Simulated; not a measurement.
# CHClNSi: results and run times by method

CHClNSi (SMILES N#C[SiH]Cl) has 5 atoms, and is taken here as neutral and with spin multiplicity 4, which need not be its ground state. A run at the CCSD(T)/def2-SVPD level (99 basis functions) needed 2.0 min, on 1 thread of an Arm Neoverse V2. Every run below took under five minutes.

Neighbour distances: Si–Cl 2.03 Å, Si–C 1.83 Å, C–N 1.15 Å, Si–H 1.48 Å. Single points, computed with an electronic-structure code. Settings: unrestricted. Hardware for each run: 1 thread of an Arm Neoverse V2.

| Method | Basis | Energy (hartree) | Correlation energy (hartree) | Wall time | Notes |
| --- | --- | --- | --- | --- | --- |
| PBE | def2-SVPD (99 functions) | −842.18019 | – | 26 s |  |
| SVWN5 | def2-SVPD (99 functions) | −839.18972 | – | 11 s |  |
| r²SCAN | def2-SVPD (99 functions) | −842.52431 | – | 51 s |  |
| HF | def2-SVPD (99 functions) | −840.86206 | – | 16 s |  |
| B3LYP | 6-31G* (70 functions) | −842.91493 | – | 20 s |  |
| PBE0 | def2-SVPD (99 functions) | −842.24439 | – | 26 s |  |
| MP2 | def2-SVPD (99 functions) | −841.30090 | −0.43884 | 18 s | 12 frozen orbitals |
| CCSD(T) | def2-SVPD (99 functions) | −841.37007 | −0.50801 | 2.0 min | 12 frozen orbitals |

No ratio to PBE/def2-SVPD is drawn for the higher levels, because of different settings or searches for a lower state. MP2/def2-SVPD gives 86 % of the correlation energy of CCSD(T)/def2-SVPD.

The CCSD(T)/def2-SVPD run was launched with `dft run run.yaml --threads 1 --pin off --max-ram 2610MiB --events-out events.jsonl --progress --plain --runs-dir runs`.

Each time is the wall time of a single run on a host shared with other jobs, which makes it rough. The program was a development build of December 2026, and later builds may differ in speed. Unless noted, its times include a search for a lower state from other starts. The results hold for the settings shown, and need not be converged.
